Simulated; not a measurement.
What MP2 and CCSD(T) cost for C3H8AlBO

C3H8AlBO has 14 atoms, and is taken here as neutral and with spin multiplicity 1. A run at the CCSD(T)/def2-SVP level (128 basis functions) took 11 s, on 2 threads of an Intel Xeon 6975P-C (Granite Rapids).

Neighbour distances include: Al–C 1.96 to 2.14 Å, Al–B 2.09 Å, C–O 1.29 Å, B–O 1.48 Å. Single points, computed with an electronic-structure code. Hardware for each run: 2 threads of an Intel Xeon 6975P-C (Granite Rapids).

Method   Basis                       Energy (hartree)  Correlation energy (hartree)  Wall time  Notes
MP2      def2-TZVPP (309 functions)  −460.71720        −0.94507                      8.1 s      10 frozen orbitals
CCSD(T)  def2-SVP (128 functions)    −460.29632        −0.85595                      11 s       10 frozen orbitals

No ratio is drawn from the two times, since the runs differ in settings.

The CCSD(T)/def2-SVP run was launched with:
    dft run input.yaml --threads 2 --pin off --max-ram 5220MiB --events-out events.jsonl --progress --plain --runs-dir runs

Times are wall-clock times, each measured once on a host shared with other jobs, which makes it rough. The times of the program are those of a development build of December 2026. Unless noted, its times include a search for a lower state from other starts. Results belong to these settings; their convergence is not shown here.
